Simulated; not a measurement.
What PBE and PBE0 cost for Sn2Ge5

Sn2Ge5 has 7 atoms, and is taken here with a charge of +1 and with spin multiplicity 2. A run at the PBE0-D4/def2-SVP level (212 basis functions) took 41 s, on 4 threads of an Intel Xeon at 2.7 GHz, building on an earlier run. Every run below took under a minute.

Neighbour distances: Sn–Sn 3.35 Å, Sn–Ge 2.70 to 3.19 Å, Ge–Ge 2.47 to 2.48 Å. Single points, computed with an electronic-structure code. Settings: def2-SVP (212 functions); unrestricted; no search from other starts; core potential; started from an earlier run. Hardware for each run: 4 threads of an Intel Xeon at 2.7 GHz.

Method     Energy (hartree)  Wall time  Notes
PBE-D4     −10810.73058      10 s       also forces
r²SCAN-D4  −10812.38557      22 s
PBE0-D4    −10810.97341      41 s

No ratio to PBE-D4 is drawn for r²SCAN-D4 or PBE0-D4, since the runs differ in settings.

The PBE0-D4 run was launched with:
    dft run in.yaml --threads 4 --pin off --events-out ev --progress --plain --max-ram 6963MiB

Each time is the wall time of a single run on a shared host, where other jobs can slow it. The times of the program are those of a development build of December 2026. Results belong to these settings; their convergence is not shown here.
